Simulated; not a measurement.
Li6H7: results and run times by method

Li6H7 has 13 atoms, and is taken here with a charge of −1 and with spin multiplicity 1. A run at the PBE0-D4/def2-TZVPD level (165 basis functions) took 7.5 s, on 2 threads of an Arm Neoverse V2.

Neighbour distances: Li–Li 2.45 to 2.83 Å, Li–H 1.79 to 1.98 Å, H–H 0.75 Å. No bond of normal length joins Li6H5 and H2, which come within 2.04 Å. Single points, run with an electronic-structure code. Settings: def2-TZVPD (165 functions). Hardware for each run: 2 threads of an Arm Neoverse V2.

Method     Energy (hartree)  HOMO–LUMO gap (eV)  Wall time  Notes
PBE-D4     −49.21648         0.12                3.7 s      no search from other starts; started from an earlier run
r²SCAN-D4  −49.32947         0.20                7.5 s      no search from other starts; started from an earlier run
PBE0-D4    −49.24826         0.73                7.5 s

No ratio to PBE-D4 is drawn for r²SCAN-D4 or PBE0-D4, because of different settings or a start from an earlier run. The highest filled level lies above zero in at least one run, where the extra charge is then held only by the finite basis.

The PBE0-D4 run was launched with:
    dft run in.yaml --threads 2 --pin off --events-out ev --progress --plain --max-ram 4352MiB

Times are wall-clock times, each measured once on a host shared with other jobs, which makes it rough. The times of the program are those of a development build of December 2026. Unless noted, its times include a search for a lower state from other starts. The results hold for the settings shown, and need not be converged.
